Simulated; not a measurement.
# C4H3P at 2 levels of theory: results, times and hardware

C4H3P (SMILES C1#P=CC=C1) has 8 atoms, and is taken here as neutral and with spin multiplicity 1. A run at the r²SCAN-D4/def2-SVP level (89 basis functions) took 4.5 s, on 1 thread of an Intel Xeon at 2.5 GHz (Skylake/Cascade Lake). Every run below took under ten seconds.

Neighbour distances: C–P 1.68 to 1.77 Å, C–C 1.36 to 1.40 Å, C–H 1.07 to 1.08 Å. Single points, computed with an electronic-structure code. Each run used 1 thread of an Intel Xeon at 2.5 GHz (Skylake/Cascade Lake).
- r²SCAN-D4 (def2-SVP, 89 functions; no search from other starts): 4.5 s; energy −495.07696 hartree
- HF (STO-3G, 32 functions): 0.66 s; energy −488.05168 hartree

No cost ratio is given, since the runs differ in settings.

The r²SCAN-D4/def2-SVP run was launched with `dft run input.yaml --threads 1 --pin off --max-ram 2610MiB --events-out events.jsonl --progress --plain --runs-dir runs`.

Times are wall-clock times, each measured once on a host shared with other jobs, which makes it rough. The program was a development build of December 2026, and later builds may differ in speed. Unless noted, its times include a search for a lower state from other starts. Results belong to these settings; their convergence is not shown here.
